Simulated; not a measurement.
Na6 at 9 levels of theory: results, times and hardware

Na6 has 6 atoms, and is taken here with a charge of −1 and with spin multiplicity 2. A run at the CCSD(T)/def2-SVPD level (108 basis functions) needed 72 s, on 4 threads of an AMD EPYC 7B13 (Zen 3), building on an earlier run. Every run below took under five minutes.

Neighbour distances: Na–Na 3.48 to 3.61 Å. Single points, computed with an electronic-structure code. Settings: unrestricted; no search from other starts. Each one ran with 4 threads of an AMD EPYC 7B13 (Zen 3).

Method   Basis                       Energy (hartree)  Correlation energy (hartree)  Wall time  Notes
PBE      def2-TZVPD (210 functions)  −973.12521        –                             6.5 s      started from an earlier run; also forces
revPBE   def2-TZVPD (210 functions)  −973.57347        –                             5.5 s      started from an earlier run
r²SCAN   def2-TZVPD (210 functions)  −973.61529        –                             29 s       started from an earlier run
HF       STO-3G (54 functions)       −957.59755        –                             0.35 s
BHLYP    def2-TZVPD (210 functions)  −973.73943        –                             22 s       started from an earlier run
PBE0     def2-TZVPD (210 functions)  −973.20386        –                             14 s       started from an earlier run
B2PLYP   def2-TZVPD (210 functions)  −973.37989        –                             18 s       6 frozen orbitals; started from an earlier run
MP2      def2-TZVPD (210 functions)  −972.20041        −1.03933                      11 s       6 frozen orbitals; started from an earlier run
CCSD(T)  def2-SVPD (108 functions)   −970.91007        −0.10275                      72 s       6 frozen orbitals; started from an earlier run

No ratio to PBE/def2-TZVPD is drawn for the higher levels, since the runs differ in settings. The highest filled level lies above zero in at least one run, where the extra charge is then held only by the finite basis. ⟨S²⟩ of the unrestricted determinant reaches 2.70, against 0.75 for a pure spin state. The T1 diagnostic reaches 0.057, so coupled cluster is less dependable here than usual.

The CCSD(T)/def2-SVPD run was launched with:
    dft run in.yaml --threads 4 --pin off --events-out ev --progress --plain --max-ram 4787MiB

Each time is the wall time of a single run on a host shared with other jobs, which makes it rough. The times of the program are those of a development build of December 2026. Results belong to these settings; their convergence is not shown here.
